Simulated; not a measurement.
Timings for TaSiNH4Cl4: PBE, CCSD(T) and more

TaSiNH4Cl4 has 11 atoms, and is taken here as neutral and with spin multiplicity 1. A run at the CCSD(T)/def2-TZVPP level took 16 s, on one NVIDIA H100 GPU and 2 threads of an AMD EPYC 7R13 (Zen 3). Every run below took under a minute.

Neighbour distances include: Ta–Cl 2.30 to 2.34 Å, Ta–Si 3.42 Å, Ta–N 1.95 Å, Si–N 1.78 Å. Single points, run with an electronic-structure code. Settings: def2-TZVPP; core potential.

Method     Energy (hartree)  Dipole (D)  Wall time  Hardware                                            Notes
LDA        −2237.21813       2.15        1.2 s      8 threads, AMD EPYC 9R45 (Zen 5)                    also forces
PBE-D4     −2243.96177       2.07        1.6 s      8 threads, AMD EPYC 9R45 (Zen 5)                    also forces
B97M-V     −2244.33958       1.98        4.8 s      8 threads, AMD EPYC 9R45 (Zen 5)                    also forces
r²SCAN-D4  −2244.75195       2.16        2.7 s      8 threads, AMD EPYC 9R45 (Zen 5)                    also forces
B3LYP-D4   −2245.00570       2.15        3.5 s      8 threads, AMD EPYC 9R45 (Zen 5)                    also forces
PBE0-D4    −2244.09022       2.17        3.5 s      8 threads, AMD EPYC 9R45 (Zen 5)                    also forces
ωB97M-V    −2244.66064       2.13        6.9 s      8 threads, AMD EPYC 9R45 (Zen 5)                    also forces
B2PLYP     −2244.08275       –           3.6 s      8 threads, AMD EPYC 9R45 (Zen 5)
MP2        −2241.98582       –           2.7 s      8 threads, AMD EPYC 9R45 (Zen 5)
CCSD(T)    −2242.11091       –           16 s       1 × NVIDIA H100 + 2 threads, AMD EPYC 7R13 (Zen 3)

With matching settings and hardware, r²SCAN-D4 took about 1.7 times as long as PBE-D4, and ωB97M-V about 4.3 times. No ratio to PBE-D4 is drawn for B2PLYP, MP2 or CCSD(T), since the runs differ in hardware or settings.

The MP2 run was launched with:
    dft run input.yaml --threads 8 --pin off --max-ram 18432MiB --backend cpu --events-out ev --progress --plain --runs-dir out

Times are wall-clock times, each measured once on a shared host, where other jobs can slow it. Other jobs may have used the GPU too. The program was a development build of December 2026, and later builds may differ in speed. Unless noted, its times include a search for a lower state from other starts. The results hold for the settings shown, and need not be converged.
